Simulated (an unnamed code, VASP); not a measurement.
# WBiN3: results and run times by method

The system is a crystal of composition WBiN3. A relaxation of cell and atoms at the r²SCAN+rVV10 level (5 atoms, 6×6×6 k mesh) finished in 9.7 min in VASP, with 1 MPI rank on an Intel Xeon.

Starting cell: 5 atoms, space group Pm-3m, edges of 3.978 Å, angles of 90°, 12.59 Å³ per atom. Relaxation of cell and atoms, run with VASP 6.6.1. Settings: plane waves to 660 eV with PAW (Bi_d, N, W_sv); a 6×6×6 k mesh; no spin polarisation. r²SCAN+rVV10 took 9.7 min with 1 MPI rank on an Intel Xeon. Result: relaxed volume 12.69 Å³/atom, no gap.

The time of r²SCAN+rVV10 includes a first relaxation with PBE, which took 92 s.

Starting cell: 5 atoms, space group Pm-3m, edges of 4.443 Å, angles of 90°, 17.54 Å³ per atom. Relaxation of cell and atoms, computed with the unnamed code. Further output: fields on a grid. Settings: plane waves to 420 eV with PAW; a 6×6×6 k mesh; no spin polarisation; PBEsol. Result: relaxed volume 12.59 Å³/atom, no gap.

Each step of the r²SCAN+rVV10 run was launched with `mpirun -np 1 vasp_std > vasp.out`.

Times are wall-clock times, each measured once on a shared host, where other jobs can slow it. The unnamed code was a development build of December 2026. The results hold for the settings shown, and need not be converged.
